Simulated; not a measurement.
# MgGaHF at 6 levels of theory: results, times and hardware

MgGaHF has 4 atoms, and is taken here as neutral and with spin multiplicity 2. A run at the CCSD(T)/def2-TZVPP level (125 basis functions) finished in 34 s, on 2 threads of an Arm Neoverse V2.

Neighbour distances: Mg–Ga 2.87 Å, Ga–F 2.05 Å, Mg–F 1.90 Å, Mg–H 1.70 Å. Single points, run with an electronic-structure code. Settings: def2-TZVPP (125 functions); unrestricted. Hardware for each run: 2 threads of an Arm Neoverse V2.
- PBE-D4: 6.0 s; energy −2224.95203 hartree
- r²SCAN-D4: 14 s; energy −2225.38008 hartree
- B3LYP-D4: 4.2 s; energy −2225.54140 hartree
- PBE0-D4: 4.1 s; energy −2225.00357 hartree
- ωB97M-V: 16 s; energy −2225.31475 hartree
- CCSD(T) (11 frozen orbitals): 34 s; energy −2223.65340 hartree, correlation energy −0.68324 hartree

No ratio to PBE-D4 is drawn for the higher levels, because of different settings or searches for a lower state.

The CCSD(T) run was launched with `dft run in.yaml --threads 2 --pin off --events-out ev --progress --plain --max-ram 4352MiB`.

Each time is the wall time of a single run on a host shared with other jobs, which makes it rough. The times of the program are those of a development build of December 2026. Unless noted, its times include a search for a lower state from other starts. The results hold for the settings shown, and need not be converged.
